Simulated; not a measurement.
# CH4SSn at 6 levels of theory: results, times and hardware

CH4SSn has 7 atoms, and is taken here as neutral and with spin multiplicity 1. A run at the CCSD(T)/def2-TZVPP level (179 basis functions) took 42 s, on 2 threads of an Intel Xeon at 2.6 GHz.

Neighbour distances: Sn–S 2.56 Å, C–S 1.59 Å, Sn–H 1.70 to 1.71 Å, S–H 1.40 Å. Single points, run with an electronic-structure code. Settings: def2-TZVPP (179 functions); core potential. Hardware for each run: 2 threads of an Intel Xeon at 2.6 GHz.
- PBE-D4: 1.5 s; energy −652.59156 hartree
- r²SCAN-D4: 2.9 s; energy −652.84179 hartree
- B3LYP-D4: 2.1 s; energy −652.91607 hartree
- PBE0-D4: 2.2 s; energy −652.62689 hartree, HOMO–LUMO gap 3.46 eV
- ωB97M-V: 7.0 s; energy −652.70486 hartree
- CCSD(T) (10 frozen orbitals): 42 s; energy −651.60219 hartree, correlation energy −0.72995 hartree

With matching settings and hardware, r²SCAN-D4 took about 1.9 times as long as PBE-D4, ωB97M-V about 4.7 times and CCSD(T) about 28 times.

The CCSD(T) run was launched with `dft run in.yaml --threads 2 --pin off --events-out ev --progress --plain --max-ram 4352MiB`.

Each time is the wall time of a single run on a host shared with other jobs, which makes it rough. The times of the program are those of a development build of December 2026. Unless noted, its times include a search for a lower state from other starts. Results belong to these settings; their convergence is not shown here.
